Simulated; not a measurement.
C6H5ClN2: results and run times by method

C6H5ClN2 (SMILES C=Cc1cncc(Cl)n1) has 14 atoms, and is taken here as neutral and with spin multiplicity 1. A run at the CCSD(T)/def2-SVP level (155 basis functions) took 2.5 min, on 2 threads of an Intel Xeon at 2.5 GHz (Skylake/Cascade Lake). Every run below took under five minutes.

Neighbour distances: C–Cl 1.73 Å, C–N 1.31 to 1.34 Å, C–C 1.34 to 1.46 Å, C–H 1.09 to 1.10 Å. Single points, run with an electronic-structure code. Hardware for each run: 2 threads of an Intel Xeon at 2.5 GHz (Skylake/Cascade Lake).

Method   Basis                       Energy (hartree)  Correlation energy (hartree)  HOMO–LUMO gap (eV)  Dipole (D)  Wall time  Notes
PBE0     def2-SVPD (227 functions)   −800.40569        –                             5.11                1.73        29 s       also forces
MP2      def2-TZVPP (360 functions)  −800.13695        −1.51821                      –                   –           67 s       13 frozen orbitals
CCSD(T)  def2-SVP (155 functions)    −799.40915        −1.32820                      –                   –           2.5 min    13 frozen orbitals

No ratio to PBE0/def2-SVPD is drawn for MP2/def2-TZVPP or CCSD(T)/def2-SVP, since the runs differ in settings.

Another geometry was used too. Neighbour distances: C–Cl 1.72 Å, C–N 1.31 to 1.34 Å, C–C 1.33 to 1.45 Å, C–H 1.08 Å. Single point, computed with an electronic-structure code. Settings: def2-SVP (155 functions); no search from other starts. r²SCAN-D4 took 7.5 s on 2 threads of an Intel Xeon at 2.5 GHz (Skylake/Cascade Lake). Result: energy −800.70489 hartree, HOMO–LUMO gap 3.56 eV.

The CCSD(T)/def2-SVP run was launched with:
    dft run input.yaml --threads 2 --pin off --max-ram 5220MiB --events-out events.jsonl --progress --plain --runs-dir runs

Each time is the wall time of a single run on a host shared with other jobs, which makes it rough. The times of the program are those of a development build of December 2026. Unless noted, its times include a search for a lower state from other starts. Results belong to these settings; their convergence is not shown here.
